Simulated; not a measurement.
# Si2N2H7 at 11 levels of theory: results, times and hardware

Si2N2H7 has 11 atoms, and is taken here as neutral and with spin multiplicity 2. A run at the CCSD(T)/def2-TZVPP level (244 basis functions) took 4.8 s, on one NVIDIA H100 GPU and 4 threads of an AMD EPYC 7R13 (Zen 3). Every run below took under a minute.

Neighbour distances: Si–N 1.71 to 1.73 Å, Si–H 1.48 to 1.50 Å, N–H 1.01 Å. Single points, computed with an electronic-structure code. Settings: unrestricted.

| Method | Basis | Energy (hartree) | Correlation energy (hartree) | Wall time | Hardware | Notes |
| --- | --- | --- | --- | --- | --- | --- |
| BLYP-D4 | def2-TZVPP (244 functions) | −692.76272 | – | 2.5 s | 4 threads, AMD EPYC 7R13 (Zen 3) |  |
| PBE-D4 | def2-TZVPP (244 functions) | −692.35732 | – | 2.2 s | 4 threads, AMD EPYC 7R13 (Zen 3) |  |
| B97M-V | def2-TZVPP (244 functions) | −692.62467 | – | 8.5 s | 4 threads, AMD EPYC 7R13 (Zen 3) |  |
| r²SCAN-D4 | def2-TZVPP (244 functions) | −692.68233 | – | 4.9 s | 4 threads, AMD EPYC 7R13 (Zen 3) |  |
| B3LYP-D4 | def2-TZVPP (244 functions) | −692.85801 | – | 3.8 s | 4 threads, AMD EPYC 7R13 (Zen 3) |  |
| PBE0-D4 | def2-TZVPP (244 functions) | −692.42505 | – | 4.5 s | 4 threads, AMD EPYC 7R13 (Zen 3) |  |
| ωB97M-V | def2-TZVPP (244 functions) | −692.69599 | – | 10 s | 4 threads, AMD EPYC 7R13 (Zen 3) |  |
| B2PLYP | def2-TZVPP (244 functions) | −692.46348 | – | 6.0 s | 4 threads, AMD EPYC 7R13 (Zen 3) | 12 frozen orbitals |
| MP2 | def2-QZVPP (464 functions) | −691.68519 | −0.70392 | 2.6 s | 1 × NVIDIA H100 + 4 threads, AMD EPYC 7R13 (Zen 3) | 12 frozen orbitals |
| RPA@PBE | def2-TZVPP (244 functions) | −692.04067 | −1.14107 | 6.5 s | 4 threads, AMD EPYC 7R13 (Zen 3) | 12 frozen orbitals |
| CCSD(T) | def2-TZVPP (244 functions) | −691.68470 | −0.72812 | 4.8 s | 1 × NVIDIA H100 + 4 threads, AMD EPYC 7R13 (Zen 3) | 12 frozen orbitals |

No ratio to PBE-D4/def2-TZVPP is drawn for the higher levels, because of different hardware or settings or searches for a lower state.

The CCSD(T)/def2-TZVPP run was launched with `dft run in.yaml --threads 4 --pin off --events-out ev --progress --plain --max-ram 46080MiB --backend cuda --devices 0, --max-vram 37GiB`.

Each time is the wall time of a single run on a shared host, where other jobs can slow it. Other jobs may have used the GPU too. The program was a development build of December 2026, and later builds may differ in speed. Unless noted, its times include a search for a lower state from other starts. Results belong to these settings; their convergence is not shown here.
